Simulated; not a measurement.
# The cost of calculations on H15O7

H15O7 (SMILES O.O.O.O.O.O.[OH3+]) has 22 atoms, and is taken here with a charge of +1 and with spin multiplicity 1. A geometry optimisation at the PBE0-D4/def2-SVP level (173 basis functions) finished in 34 s, on 8 threads of an Arm Neoverse N1. Every run below took under a minute.

Neighbour distances at the start: O–H 0.96 to 1.02 Å. No bond of normal length joins its 7 pieces, which come within 1.53 Å. Geometry optimisation, run with an electronic-structure code. Settings: def2-SVP (173 functions). PBE0-D4 took 34 s on 8 threads of an Arm Neoverse N1. Result: energy −534.48023 hartree.

Neighbour distances at the start: O–H 0.96 to 1.03 Å. No bond of normal length joins its 7 pieces, which come within 1.52 Å. Geometry optimisation, run with an electronic-structure code. Settings: def2-SVP (173 functions). PBE-D4 took 19 s on 8 threads of an Arm Neoverse N1. Result: energy −534.47323 hartree.

The PBE0-D4 run was launched with `dft run input.yaml --threads 8 --pin off --max-ram 22528MiB --backend cpu --events-out ev --progress --plain --runs-dir out`.

Times are wall-clock times, each measured once on a shared host, where other jobs can slow it. The times of the program are those of a development build of December 2026. Unless noted, its times include a search for a lower state from other starts. The results hold for the settings shown, and need not be converged.
